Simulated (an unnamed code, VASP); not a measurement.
# The cost of calculations on YSb

The system is a crystal of composition YSb. A relaxation of cell and atoms at the B3LYP level (2 atoms, 4×4×4 k mesh) needed 19 min in VASP, with 1 MPI rank on an Intel Xeon Platinum 8375C (Ice Lake).

Starting cell: 2 atoms, space group Fm-3m, edges of 4.377 Å, angles of 60°, 29.65 Å³ per atom. Relaxations of cell and atoms, computed with VASP 6.6.1. Settings: plane waves to 600 eV with PAW (Sb, Y_sv); no spin polarisation.

| Method | k mesh | Relaxed volume (Å³/atom) | Gap (eV) | Wall time | Hardware | Notes |
| --- | --- | --- | --- | --- | --- | --- |
| PBE | 10×10×10 | 29.86 | none | 42 s | 1 MPI rank, Intel Xeon 6975P-C (Granite Rapids) |  |
| PBEsol | 10×10×10 | 28.63 | none | 57 s | 1 MPI rank, Intel Xeon 6975P-C (Granite Rapids) |  |
| r²SCAN | 10×10×10 | 29.97 | none | 3.3 min | 1 MPI rank, Intel Xeon 6975P-C (Granite Rapids) |  |
| HF | 4×4×4 | 25.12 | 8.66 | 19 min | 1 MPI rank, Intel Xeon 6975P-C (Granite Rapids) | PRECFOCK = Fast |
| B3LYP | 4×4×4 | 30.64 | none | 19 min | 1 MPI rank, Intel Xeon Platinum 8375C (Ice Lake) | PRECFOCK = Fast |
| HSE06 | 4×4×4 | 29.38 | none | 6.9 min | 1 MPI rank, Intel Xeon 6975P-C (Granite Rapids) | PRECFOCK = Fast |
| PBE0 | 4×4×4 | 29.31 | none | 14 min | 1 MPI rank, Intel Xeon Platinum 8488C (Sapphire Rapids) | PRECFOCK = Fast |

No ratio to PBE is drawn for the higher levels, because of different hardware or settings or possibly different numbers of steps. The cell relaxes to 29.97 Å³ per atom with r²SCAN, against 29.86 with PBE. The times of HF, B3LYP, HSE06 and PBE0 include a first step with PBE, which took 7.0 s, 12 s, 6.0 s and 10 s. A busy host probably lengthened the run of PBEsol.

The cell is the same as at the start above. Single points with forces and stress, run with the unnamed code. Settings: no spin polarisation.

| Method | Basis | k mesh | Gap (eV) | Pressure (GPa) | Hardware | Notes |
| --- | --- | --- | --- | --- | --- | --- |
| PBE | PAW, 420 eV | 6×6×6 | none | 0.5 | 1 thread, Arm Neoverse V1 |  |
| r²SCAN | PAW, 500 eV | 6×6×6 | none | 0.7 | 1 thread, Intel Xeon at 2.5 GHz (Skylake/Cascade Lake) |  |
| HF | PAW, 420 eV | 4×4×4 | 3.61 | 8.5 | 2 threads, Arm Neoverse V1 | also fields on a grid |
| HSE06 | PAW with unfrozen cores, 270 eV | 6×6×6 | none | 0.1 | 2 threads, AMD EPYC 7R43 (Zen 3) |  |
| HSE06 | PAW, 420 eV | 6×6×6 | none | 0.1 | 1 × NVIDIA H100 + 2 threads, AMD EPYC 7R13 (Zen 3) | also bands on a path and fields on a grid |

No ratio to PBE is drawn for r²SCAN, HSE06 (CPU) or HSE06 (GPU), since the runs differ in hardware and settings.

Each step of the B3LYP run was launched with `mpirun -np 1 vasp_std > vasp.out`.

Each time is the wall time of a single run on a shared host, where other jobs can slow it. Gaps are read on the k mesh, which can miss the band edges. Results belong to these settings; their convergence is not shown here.
